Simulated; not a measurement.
What PBEsol and r²SCAN cost for TiCo2

The system is a periodic cell of composition TiCo2. A relaxation of cell and atoms at the r²SCAN level (24 atoms, 12×12×4 k mesh) finished in 34 min, on 4 threads of an Intel Xeon at 2.7 GHz.

Starting cell: 24 atoms, space group P6_3/mmc, edges of 4.734, 4.734 and 15.392 Å, angles of 90°, 90° and 120°, 12.45 Å³ per atom. Relaxations of cell and atoms, computed with an electronic-structure code. Further output: populations. Settings: spin-polarised.

Method  Basis        k mesh   Relaxed volume (Å³/atom)  Gap (eV)  Net moment (μB)  Wall time  Hardware
PBEsol  PAW, 420 eV  6×6×2    11.74                     none      3.71             5.3 min    4 threads, Intel Xeon Platinum 8375C (Ice Lake)
r²SCAN  PAW, 500 eV  12×12×4  12.45                     none      15.97            34 min     4 threads, Intel Xeon at 2.7 GHz

No cost ratio is given, since the runs differ in hardware and settings.

The r²SCAN run was launched with:
    dft run input.yaml --threads 4 --pin off --max-ram 10240MiB --backend cpu --events-out ev --progress --plain --runs-dir out

Times are wall-clock times, each measured once on a shared host, where other jobs can slow it. The program was a development build of December 2026, and later builds may differ in speed. With spin, its times can include a search for a lower state. Some runs may not have reached the lowest state. The results hold for the settings shown, and need not be converged.
